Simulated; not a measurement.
How long does r²SCAN take for C2H8SiZn?

C2H8SiZn (SMILES C[SiH+][ZnH-][CH3]) has 12 atoms, and is taken here as neutral and with spin multiplicity 1. A run at the r²SCAN-D4/def2-SVP level (117 basis functions) finished in 2.7 s, on 2 threads of an Arm Neoverse V1. Every run below took under ten seconds.

Neighbour distances include: Zn–Si 2.52 Å, Zn–C 2.06 Å, Si–C 1.92 Å, Zn–H 1.54 Å. Single points, computed with an electronic-structure code. Each run used 2 threads of an Arm Neoverse V1.

Method     Basis                     Energy (hartree)  Wall time  Notes
r²SCAN-D4  def2-SVP (117 functions)  −2149.32681       2.7 s      no search from other starts
HF         STO-3G (45 functions)     −2122.19777       2.5 s

No ratio is drawn from the two times, since the runs differ in settings.

The r²SCAN-D4/def2-SVP run was launched with:
    dft run input.yaml --threads 2 --pin off --max-ram 4350MiB --events-out events.jsonl --progress --plain --runs-dir runs

Each time is the wall time of a single run on a host shared with other jobs, which makes it rough. The program was a development build of December 2026, and later builds may differ in speed. Unless noted, its times include a search for a lower state from other starts. Results belong to these settings; their convergence is not shown here.
